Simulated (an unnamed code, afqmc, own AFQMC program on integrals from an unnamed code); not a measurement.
# What PBE and CCSD(T) cost for TiCl

TiCl has 2 atoms, and is taken here as neutral and with spin multiplicity 4, which need not be its ground state. A run at the CCSD(T)/def2-QZVPP level (163 basis functions) finished in 72 s in the unnamed code, on one NVIDIA H100 GPU and 2 threads of an AMD EPYC 7R13 (Zen 3).

Neighbour distances: Ti–Cl 2.21 Å. Single points, run with the unnamed code.

| Method | Basis | Energy (hartree) | Correlation energy (hartree) | Wall time | Hardware | Notes |
| --- | --- | --- | --- | --- | --- | --- |
| BLYP | def2-QZVPP (163 functions) | −1309.72552 | – | 27 s | 1 × NVIDIA H100 + 2 threads, AMD EPYC 7R13 (Zen 3) | unrestricted |
| PBE | def2-QZVPP (163 functions) | −1309.28557 | – | 26 s | 1 × NVIDIA H100 + 2 threads, AMD EPYC 7R13 (Zen 3) | unrestricted |
| B97M-V | def2-QZVPP (163 functions) | −1309.36889 | – | 23 s | 1 × NVIDIA H100 + 2 threads, AMD EPYC 7R13 (Zen 3) | unrestricted |
| r²SCAN | def2-QZVPP (163 functions) | −1309.64164 | – | 12 s | 1 × NVIDIA H100 + 2 threads, AMD EPYC 7R13 (Zen 3) | unrestricted |
| HF | def2-QZVPP (163 functions) | −1308.03327 | – | 42 s | 1 thread, AMD EPYC 7R13 (Zen 3) | unrestricted |
| B3LYP | def2-QZVPP (163 functions) | −1309.73314 | – | 7.0 s | 1 × NVIDIA H100 + 2 threads, AMD EPYC 7R13 (Zen 3) | unrestricted |
| PBE0 | def2-QZVPP (163 functions) | −1309.34906 | – | 6.5 s | 1 × NVIDIA H100 + 2 threads, AMD EPYC 7R13 (Zen 3) | unrestricted |
| ωB97M-V | def2-QZVPP (163 functions) | −1309.61573 | – | 14 s | 1 × NVIDIA H100 + 2 threads, AMD EPYC 7R13 (Zen 3) | unrestricted |
| B2PLYP | def2-QZVPP (163 functions) | −1309.32434 | – | 10 s | 1 × NVIDIA H100 + 2 threads, AMD EPYC 7R13 (Zen 3) | 14 frozen orbitals; unrestricted |
| MP2 | def2-SVP (49 functions) | −1307.88560 | −0.15700 | 10 s | 1 thread, Arm Neoverse V2 | 14 frozen orbitals; restricted open-shell |
| RPA@PBE | def2-SVP (49 functions) | −1308.00854 | −0.31982 | 19 s | 1 thread, Arm Neoverse V2 | 14 frozen orbitals; unrestricted |
| CCSD(T) | def2-QZVPP (163 functions) | −1308.31807 | −0.28477 | 72 s | 1 × NVIDIA H100 + 2 threads, AMD EPYC 7R13 (Zen 3) | 14 frozen orbitals; unrestricted |
| CCSDT(Q) | def2-SVP (49 functions) | −1307.91108 | −0.17937 | 76 s | 1 thread, Arm Neoverse V1 | 14 frozen orbitals; unrestricted |

No ratio to PBE/def2-QZVPP is drawn for the higher levels, because of different hardware or settings or searches for a lower state.

The geometry is the same as above. Single point, computed with afqmc (an in-house AFQMC program). Settings: def2-SVP (49 functions); unrestricted; 11 correlated electrons; integrals made beforehand. AFQMC/HF (phaseless, with the HF trial state; statistical error 1.67 millihartree) result: energy −1307.91281 hartree.

The CCSD(T)/def2-QZVPP run was launched with `dft run in.yaml --threads 2 --pin off --events-out ev --progress --plain --max-ram 24576MiB --backend cuda --devices 0, --max-vram 18GiB`.

Each time is the wall time of a single run on a shared host, where other jobs can slow it. Other jobs may have used the GPU too. The times of the unnamed code are those of a development build of December 2026. Unless noted, its times include a search for a lower state from other starts. Results belong to these settings; their convergence is not shown here.
